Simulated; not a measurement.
# C4H3FN2O2: results and run times by method

C4H3FN2O2 (SMILES OC(O)=C1C=C(F)N=N1) has 12 atoms, and is taken here as neutral and with spin multiplicity 1. A run at the CCSD(T)/def2-SVP level (141 basis functions) took 2.0 min, on 2 threads of an AMD EPYC (Zen 3).

Neighbour distances include: C–F 1.32 Å, C–O 1.31 to 1.33 Å, N–N 1.30 Å, C–N 1.37 to 1.39 Å. Single points, run with an electronic-structure code. Hardware for each run: 2 threads of an AMD EPYC (Zen 3).

| Method | Basis | Energy (hartree) | Correlation energy (hartree) | Wall time | Notes |
| --- | --- | --- | --- | --- | --- |
| MP2 | def2-TZVPP (321 functions) | −513.13593 | −1.73136 | 31 s | 9 frozen orbitals |
| CCSD(T) | def2-SVP (141 functions) | −512.24968 | −1.45697 | 2.0 min | 9 frozen orbitals |

No cost ratio is given, since the runs differ in settings.

Another geometry was used too. Neighbour distances include: C–F 1.33 Å, C–O 1.31 to 1.33 Å, N–N 1.27 Å, C–N 1.37 to 1.38 Å. Single point, computed with an electronic-structure code. Settings: def2-SVP (141 functions); no search from other starts. r²SCAN-D4 took 5.1 s on 2 threads of an AMD EPYC (Zen 3). Result: energy −513.31526 hartree, HOMO–LUMO gap 2.54 eV.

The CCSD(T)/def2-SVP run was launched with `dft run input.yaml --threads 2 --pin off --max-ram 5220MiB --events-out events.jsonl --progress --plain --runs-dir runs`.

Times are wall-clock times, each measured once on a shared host, where other jobs can slow it. The program was a development build of December 2026, and later builds may differ in speed. Unless noted, its times include a search for a lower state from other starts. The results hold for the settings shown, and need not be converged.
